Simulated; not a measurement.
# K3Na: results and run times by method

K3Na has 4 atoms, and is taken here as neutral and with spin multiplicity 1. A run at the PBE0/def2-TZVP level (131 basis functions) took 3.2 s, on 2 threads of an Arm Neoverse V2, building on an earlier run.

Neighbour distances: K–K 4.56 Å, K–Na 3.73 to 4.19 Å. Single points, computed with an electronic-structure code. Settings: def2-TZVP (131 functions); no search from other starts; started from an earlier run. Each one ran with 2 threads of an Arm Neoverse V2.
- PBE: 2.8 s; energy −1961.28921 hartree, HOMO–LUMO gap 0.34 eV
- r²SCAN: 7.0 s; energy −1961.90069 hartree, HOMO–LUMO gap 0.50 eV
- PBE0: 3.2 s; energy −1961.44231 hartree, HOMO–LUMO gap 1.07 eV

No ratio to PBE is drawn for r²SCAN or PBE0, because of a start from an earlier run.

The PBE0 run was launched with `dft run in.yaml --threads 2 --pin off --events-out ev --progress --plain --max-ram 4352MiB`.

Times are wall-clock times, each measured once on a host shared with other jobs, which makes it rough. The times of the program are those of a development build of December 2026. Results belong to these settings; their convergence is not shown here.
